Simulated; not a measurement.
# What PBE and CCSDT(Q) cost for BSiHO

BSiHO has 4 atoms, and is taken here as neutral and with spin multiplicity 3, which need not be its ground state. A run at the CCSDT(Q)/cc-pVTZ level (108 basis functions) needed 61 s, on one NVIDIA H100 GPU and 2 threads of an AMD EPYC 7R13 (Zen 3). Every run below took under five minutes.

Neighbour distances: Si–O 1.52 Å, B–Si 2.03 Å, B–H 1.20 Å. Single points, run with an electronic-structure code. Settings: unrestricted.

| Method | Basis | Energy (hartree) | Correlation energy (hartree) | Dipole (D) | Wall time | Hardware | Notes |
| --- | --- | --- | --- | --- | --- | --- | --- |
| PBE | cc-pVTZ (108 functions) | −389.82382 | – | – | 6.0 s | 1 × NVIDIA H100 + 2 threads, AMD EPYC 7R13 (Zen 3) |  |
| r²SCAN | cc-pVTZ (108 functions) | −390.01193 | – | 2.61 | 5.5 s | 1 × NVIDIA H100 + 2 threads, AMD EPYC 7R13 (Zen 3) | also forces |
| HF | cc-pVTZ (108 functions) | −388.98641 | – | – | 8.0 s | 1 thread, AMD EPYC 7R13 (Zen 3) |  |
| B3LYP | cc-pVTZ (108 functions) | −390.10570 | – | – | 7.5 s | 1 × NVIDIA H100 + 2 threads, AMD EPYC 7R13 (Zen 3) |  |
| CAM-B3LYP | cc-pVTZ (108 functions) | −390.03820 | – | – | 8.0 s | 1 × NVIDIA H100 + 2 threads, AMD EPYC 7R13 (Zen 3) |  |
| ωB97M-V | cc-pVTZ (108 functions) | −390.02406 | – | 2.85 | 8.0 s | 1 × NVIDIA H100 + 2 threads, AMD EPYC 7R13 (Zen 3) | also forces |
| B2PLYP | cc-pVTZ (108 functions) | −389.89060 | – | – | 6.0 s | 1 × NVIDIA H100 + 2 threads, AMD EPYC 7R13 (Zen 3) | 7 frozen orbitals |
| RPA@PBE | cc-pVTZ (108 functions) | −389.64397 | −0.70090 | – | 8.5 s | 1 × NVIDIA H100 + 2 threads, AMD EPYC 7R13 (Zen 3) | 7 frozen orbitals |
| CCSD(T) | def2-TZVPP (118 functions) | −389.43795 | −0.44815 | – | 48 s | 1 × NVIDIA H100 + 2 threads, AMD EPYC 7R13 (Zen 3) | 7 frozen orbitals |
| CCSD(T) | def2-QZVPP (214 functions) | −389.47933 | −0.47603 | – | 2.3 min | 4 threads, Arm Neoverse V1 | 7 frozen orbitals |
| CCSDT(Q) | cc-pVTZ (108 functions) | −389.43967 | −0.45325 | – | 61 s | 1 × NVIDIA H100 + 2 threads, AMD EPYC 7R13 (Zen 3) | 7 frozen orbitals |

No ratio to PBE/cc-pVTZ is drawn for the higher levels, because of different hardware or settings or searches for a lower state.

Another geometry was used too. Neighbour distances: Si–O 1.56 Å, B–Si 1.81 Å, B–H 1.15 Å. The geometry need not be a minimum. Single points, run with an electronic-structure code. Settings: unrestricted. Each one ran with 1 thread of an Arm Neoverse V2.

| Method | Basis | Energy (hartree) | Correlation energy (hartree) | Wall time | Notes |
| --- | --- | --- | --- | --- | --- |
| PBE | cc-pVDZ (51 functions) | −389.78806 | – | 1.1 s |  |
| MP2 | def2-SVP (51 functions) | −389.10393 | −0.33401 | 0.84 s | 7 frozen orbitals |

No ratio is drawn from the two times, since the runs differ in settings.

Another geometry was used too. Neighbour distances: Si–O 1.52 Å, B–Si 1.80 Å, B–H 1.20 Å. The geometry need not be a minimum. Single points, run with an electronic-structure code. Each one ran with 1 thread of an Arm Neoverse V2.

| Method | Basis | Energy (hartree) | Wall time | Notes |
| --- | --- | --- | --- | --- |
| PBE | cc-pVDZ (51 functions) | −389.78671 | 0.96 s | unrestricted |
| FIC-NEVPT4(SD)(12,8) | STO-3G (20 functions) | −384.35463 | 3.7 s | restricted open-shell |

No cost ratio is given, since the runs differ in settings.

The CCSDT(Q)/cc-pVTZ run was launched with `dft run in.yaml --threads 2 --pin off --events-out ev --progress --plain --max-ram 24576MiB --backend cuda --devices 0, --max-vram 18GiB`.

Each time is the wall time of a single run on a shared host, where other jobs can slow it. Other jobs may have used the GPU too. The program was a development build of December 2026, and later builds may differ in speed. Unless noted, its times include a search for a lower state from other starts. The results hold for the settings shown, and need not be converged.
